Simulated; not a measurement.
The cost of calculations on LiCa4B3N6

The system is a crystal of composition LiCa4B3N6. A run at the r²SCAN level (14 atoms, 5×5×5 k mesh) needed 2.9 min, on 1 thread of an Intel Xeon Platinum 8488C (Sapphire Rapids), building on an earlier run.

Cell: 14 atoms, space group Im-3m, edges of 6.193 Å, angles of 109.5°, 13.06 Å³ per atom. Single point with forces, stress, bands on a path, DOS, Bader charges, populations and fields on a grid, computed with an electronic-structure code. Settings: plane waves to 500 eV with PAW; a 5×5×5 k mesh; no spin polarisation; started from an earlier run. r²SCAN took 2.9 min on 1 thread of an Intel Xeon Platinum 8488C (Sapphire Rapids). Result: gap 2.73 eV, pressure −2.5 GPa, largest force 0.082 eV/Å.

Another cell: 14 atoms, space group Im-3m, edges of 6.203 Å, angles of 109.5°, 13.13 Å³ per atom. Single point with forces, stress, bands on a path, DOS, Bader charges, populations and fields on a grid, computed with an electronic-structure code. Settings: plane waves to 420 eV with PAW; a 5×5×5 k mesh; no spin polarisation; started from an earlier run. PBE took 1.7 min on 1 thread of an Arm Neoverse V2. Result: gap 2.31 eV, pressure 3.0 GPa, largest force 2.480 eV/Å.

The forces show that the atoms are well away from equilibrium.

The r²SCAN run was launched with:
    dft run input.yaml --threads 1 --pin off --max-ram 2560MiB --backend cpu --events-out ev --progress --plain --runs-dir out

Times are wall-clock times, each measured once on a host shared with other jobs, which makes it rough. The times of the program are those of a development build of December 2026. Gaps are read on the k mesh, which can miss the band edges. Results belong to these settings; their convergence is not shown here.
